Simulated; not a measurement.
# Timings for C4H9Al: SVWN5 and RPA@PBE0

C4H9Al (SMILES CC=[CH][AlH][CH3]) has 14 atoms, and is taken here as neutral and with spin multiplicity 1. A run at the RPA@PBE0/aug-cc-pVTZ level (441 basis functions) finished in 40 s, on 4 threads of an Arm Neoverse N1.

Neighbour distances: Al–C 1.98 to 1.99 Å, C–C 1.34 to 1.50 Å, Al–H 1.55 Å, C–H 1.09 to 1.10 Å. Single points, computed with an electronic-structure code.

| Method | Basis | Energy (hartree) | Correlation energy (hartree) | HOMO–LUMO gap (eV) | Dipole (D) | Wall time | Hardware | Notes |
| --- | --- | --- | --- | --- | --- | --- | --- | --- |
| SVWN5 | def2-QZVP (568 functions) | −397.77532 | – | 4.23 | 1.47 | 11 s | 4 threads, Intel Xeon Platinum 8259CL (Cascade Lake) | also forces |
| RPA@PBE0 | aug-cc-pVTZ (441 functions) | −399.86549 | −1.21610 | – | – | 40 s | 4 threads, Arm Neoverse N1 | 9 frozen orbitals |

No cost ratio is given, since the runs differ in hardware and settings.

The RPA@PBE0/aug-cc-pVTZ run was launched with `dft run input.yaml --threads 4 --pin off --max-ram 10800MiB --backend cpu --events-out ev --progress --plain --runs-dir out`.

Each time is the wall time of a single run on a host shared with other jobs, which makes it rough. The program was a development build of December 2026, and later builds may differ in speed. Unless noted, its times include a search for a lower state from other starts. Results belong to these settings; their convergence is not shown here.
